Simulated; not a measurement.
# HSeSO: results and run times by method

HSeSO has 4 atoms, and is taken here with a charge of −1 and with spin multiplicity 1. A run at the CCSD(T)/def2-TZVPPD level (165 basis functions) needed 15 s, on 2 threads of an Intel Xeon 6975P-C (Granite Rapids). Every run below took under a minute.

Neighbour distances: Se–S 2.17 Å, S–O 1.71 Å, O–H 0.96 Å. Single points, run with an electronic-structure code. Settings: def2-TZVPPD (165 functions). Hardware for each run: 2 threads of an Intel Xeon 6975P-C (Granite Rapids).

| Method | Energy (hartree) | Correlation energy (hartree) | HOMO–LUMO gap (eV) | Wall time | Notes |
| --- | --- | --- | --- | --- | --- |
| PBE-D4 | −2875.07886 | – | – | 0.90 s |  |
| r²SCAN-D4 | −2875.60070 | – | – | 1.6 s |  |
| B3LYP-D4 | −2875.73564 | – | – | 1.6 s |  |
| PBE0-D4 | −2875.17545 | – | 3.50 | 1.4 s |  |
| ωB97M-V | −2875.49889 | – | – | 4.0 s |  |
| CCSD(T) | −2873.63933 | −0.74789 | – | 15 s | 15 frozen orbitals |

At the same numerical settings on the same kind of machine, ωB97M-V took about 2.6 times as long as r²SCAN-D4, and CCSD(T) about 9.7 times.

The CCSD(T) run was launched with `dft run in.yaml --threads 2 --pin off --events-out ev --progress --plain --max-ram 4352MiB`.

Times are wall-clock times, each measured once on a host shared with other jobs, which makes it rough. The program was a development build of December 2026, and later builds may differ in speed. Unless noted, its times include a search for a lower state from other starts. The results hold for the settings shown, and need not be converged.
